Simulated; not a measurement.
# C2H6OSSi at 8 levels of theory: results, times and hardware

C2H6OSSi (SMILES O=C[SiH2]CS) has 11 atoms, and is taken here as neutral and with spin multiplicity 1. A run at the CCSD(T)/def2-TZVPP level (261 basis functions) took 2.8 min, on 4 threads of an Arm Neoverse V2.

Neighbour distances include: C–S 1.82 Å, Si–C 1.87 to 1.93 Å, C–O 1.21 Å, S–H 1.34 Å. Single points, computed with an electronic-structure code. Hardware for each run: 4 threads of an Arm Neoverse V2.

| Method | Basis | Energy (hartree) | Correlation energy (hartree) | HOMO–LUMO gap (eV) | Dipole (D) | Wall time | Notes |
| --- | --- | --- | --- | --- | --- | --- | --- |
| PBE-D4 | def2-TZVPP (261 functions) | −842.29203 | – | 2.69 | 2.11 | 2.6 s | also forces |
| r²SCAN-D4 | def2-TZVPP (261 functions) | −842.65223 | – | 3.12 | 2.27 | 5.5 s | also forces |
| PBE0-D4 | def2-TZVPP (261 functions) | −842.35861 | – | 5.07 | – | 3.3 s |  |
| ωB97M-V | def2-TZVPP (261 functions) | −842.68412 | – | 9.59 | 2.33 | 13 s | also forces |
| ωB97X-V | def2-TZVPP (261 functions) | −842.63737 | – | 9.84 | – | 8.5 s |  |
| B2PLYP | def2-TZVPP (261 functions) | −842.42067 | – | – | – | 6.5 s | 13 frozen orbitals |
| MP2 | def2-QZVPP (491 functions) | −841.57053 | −0.92507 | – | – | 25 s | 13 frozen orbitals |
| CCSD(T) | def2-TZVPP (261 functions) | −841.56925 | −0.95114 | – | – | 2.8 min | 13 frozen orbitals |

At the same numerical settings on the same kind of machine, r²SCAN-D4/def2-TZVPP took about 2.1 times as long as PBE-D4/def2-TZVPP, and ωB97M-V/def2-TZVPP about 4.8 times. No ratio to PBE-D4/def2-TZVPP is drawn for the other higher levels, since the runs differ in settings.

The CCSD(T)/def2-TZVPP run was launched with `dft run in.yaml --threads 4 --pin off --events-out ev --progress --plain --max-ram 10444MiB`.

Times are wall-clock times, each measured once on a shared host, where other jobs can slow it. The program was a development build of December 2026, and later builds may differ in speed. Unless noted, its times include a search for a lower state from other starts. The results hold for the settings shown, and need not be converged.
